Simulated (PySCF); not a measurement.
# C6H7FO2: results and run times by method

C6H7FO2 (SMILES C=CC(F)(C=C)C(=O)O) has 16 atoms, and is taken here as neutral and with spin multiplicity 1. A run at the B3LYP/def2-SVP level (161 basis functions) took 20 s in PySCF, on 1 thread of an Arm Neoverse N1.

Neighbour distances include: C–F 1.38 Å, C–O 1.19 to 1.34 Å, C–C 1.32 to 1.53 Å, O–H 0.97 Å. NMR calculation, run with PySCF 2.14.0 (with in-house routines). Settings: pcSseg-1 (188 functions); density fitting; continuum solvent, acetone. B97-2 took 45 s on 1 thread of an Arm Neoverse N1. Result: mean C shielding 52.9 ppm, mean H shielding 25.51 ppm, HOMO–LUMO gap 7.00 eV.

The geometry is the same as above. Single point, computed with PySCF 2.14.0 (with in-house routines). Settings: def2-SVP (161 functions); density fitting; continuum solvent, acetone. B3LYP took 20 s on 1 thread of an Arm Neoverse N1. Result: energy −482.74820 hartree, HOMO–LUMO gap 6.90 eV, dipole 3.87 D.

Each time is the wall time of a single run on a host shared with other jobs, which makes it rough. Results belong to these settings; their convergence is not shown here.
